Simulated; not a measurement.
# GaSiH5O: results and run times by method

GaSiH5O (SMILES [OH][GaH][SiH3]) has 8 atoms, and is taken here as neutral and with spin multiplicity 1. A run at the CCSD(T)/def2-TZVP level (146 basis functions) took 8.1 s, on 2 threads of an AMD EPYC 9B45 (Zen 5). Every run below took under ten seconds.

Neighbour distances include: Ga–Si 2.40 Å, Ga–O 1.72 Å, Ga–H 1.61 Å, Si–H 1.47 Å. Single points, run with an electronic-structure code. Each run used 2 threads of an AMD EPYC 9B45 (Zen 5).

| Method | Basis | Energy (hartree) | HOMO–LUMO gap (eV) | Wall time | Notes |
| --- | --- | --- | --- | --- | --- |
| r²SCAN-D4 | def2-SVP (89 functions) | −2292.10728 | 4.46 | 0.52 s | no search from other starts |
| HF | STO-3G (37 functions) | −2263.22297 | – | 0.10 s |  |

No cost ratio is given, since the runs differ in settings.

Another geometry was used too. Neighbour distances include: Ga–Si 2.40 Å, Ga–O 1.79 Å, Ga–H 1.58 Å, Si–H 1.49 to 1.50 Å. Single point, run with an electronic-structure code. Settings: def2-TZVP (146 functions). CCSD(T) (15 frozen orbitals) took 8.1 s on 2 threads of an AMD EPYC 9B45 (Zen 5). Result: energy −2290.65716 hartree, correlation energy −0.63867 hartree.

The CCSD(T)/def2-TZVP run was launched with `dft run input.yaml --threads 2 --pin off --max-ram 5220MiB --events-out events.jsonl --progress --plain --runs-dir runs`.

Times are wall-clock times, each measured once on a shared host, where other jobs can slow it. The program was a development build of December 2026, and later builds may differ in speed. Unless noted, its times include a search for a lower state from other starts. The results hold for the settings shown, and need not be converged.
